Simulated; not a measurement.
# EuI2: results and run times by method

The system is a crystal of composition EuI2. A run at the r²SCAN level (3 atoms, 6×6×6 k mesh) needed 1.7 min, on 1 thread of an Intel Xeon Platinum 8488C (Sapphire Rapids). Every run below took under five minutes.

Cell: 3 atoms, space group Fm-3m, edges of 5.650 Å, angles of 60°, 42.51 Å³ per atom. Single points with forces, stress, bands on a path, DOS, Bader charges and populations, computed with an electronic-structure code. Settings: a 6×6×6 k mesh; spin-polarised. Each run used 1 thread of an Intel Xeon Platinum 8488C (Sapphire Rapids).
- PBE (plane waves to 420 eV with PAW; started from an earlier run): 77 s; gap 0.88 eV, pressure 0.0 GPa, net moment 7.00 μB
- r²SCAN (plane waves to 500 eV with PAW; also fields on a grid): 1.7 min; gap 1.27 eV, pressure −0.2 GPa, net moment 7.00 μB

No ratio is drawn from the two times, since the runs differ in settings.

The r²SCAN run was launched with `dft run input.yaml --threads 1 --pin off --max-ram 2560MiB --backend cpu --events-out ev --progress --plain --runs-dir out`.

Times are wall-clock times, each measured once on a shared host, where other jobs can slow it. The program was a development build of December 2026, and later builds may differ in speed. With spin, its times can include a search for a lower state. Gaps are read on the k mesh, which can miss the band edges. Some runs may not have reached the lowest state. The results hold for the settings shown, and need not be converged.
